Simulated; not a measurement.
How long does CCSD(T) take for SbO?

SbO (SMILES [O]=[Sb]) has 2 atoms, and is taken here as neutral and with spin multiplicity 2. A run at the CCSD(T)/def2-QZVPP level (139 basis functions) finished in 11 s, on one NVIDIA H100 GPU and 2 threads of an AMD EPYC 7R13 (Zen 3).

Neighbour distances: Sb–O 1.81 Å. Single points, run with an electronic-structure code. Settings: unrestricted; core potential.

Method        Basis                       Energy (hartree)  Correlation energy (hartree)  Dipole (D)  Wall time  Hardware                                            Notes
BLYP-D4       def2-TZVPP (81 functions)   −315.42643        –                             –           1.7 s      2 threads, AMD EPYC 7R13 (Zen 3)
revPBE-D4     def2-TZVPP (81 functions)   −315.49954        –                             –           1.8 s      2 threads, AMD EPYC 7R13 (Zen 3)
B97M-V        def2-TZVPP (81 functions)   −315.43619        –                             –           4.0 s      2 threads, AMD EPYC 7R13 (Zen 3)
r²SCAN-D4     def2-TZVPP (81 functions)   −315.52173        –                             3.29        3.5 s      2 threads, AMD EPYC 7R13 (Zen 3)                    also forces
CAM-B3LYP-D4  def2-TZVPP (81 functions)   −315.42719        –                             –           2.0 s      2 threads, AMD EPYC 7R13 (Zen 3)
HSE06-D4      def2-TZVPP (81 functions)   −315.38110        –                             –           2.1 s      2 threads, AMD EPYC 7R13 (Zen 3)
PBE0-D4       def2-TZVPP (81 functions)   −315.38576        –                             –           1.6 s      2 threads, AMD EPYC 7R13 (Zen 3)
B2PLYP        def2-TZVPP (81 functions)   −315.21757        –                             –           4.3 s      2 threads, AMD EPYC 7R13 (Zen 3)                    5 frozen orbitals
RPA@PBE       def2-TZVPP (81 functions)   −314.87111        −0.80763                      –           1.8 s      2 threads, AMD EPYC 7R13 (Zen 3)                    5 frozen orbitals
CCSD(T)       def2-TZVPP (81 functions)   −314.67596        −0.55618                      –           9.5 s      2 threads, AMD EPYC 7R13 (Zen 3)                    5 frozen orbitals
CCSD(T)       def2-QZVPP (139 functions)  −314.91126        −0.78547                      –           11 s       1 × NVIDIA H100 + 2 threads, AMD EPYC 7R13 (Zen 3)  5 frozen orbitals

No ratio to BLYP-D4/def2-TZVPP is drawn for the higher levels, because of different hardware or settings or searches for a lower state. ⟨S²⟩ of the unrestricted determinant reaches 1.50, against 0.75 for a pure spin state. The T1 diagnostic reaches 0.086, so coupled cluster is less dependable here than usual.

The CCSD(T)/def2-QZVPP run was launched with:
    dft run in.yaml --threads 2 --pin off --events-out ev --progress --plain --max-ram 32768MiB --backend cuda --devices 0, --max-vram 18GiB

Each time is the wall time of a single run on a host shared with other jobs, which makes it rough. Other jobs may have used the GPU too. The times of the program are those of a development build of December 2026. Unless noted, its times include a search for a lower state from other starts. The results hold for the settings shown, and need not be converged.
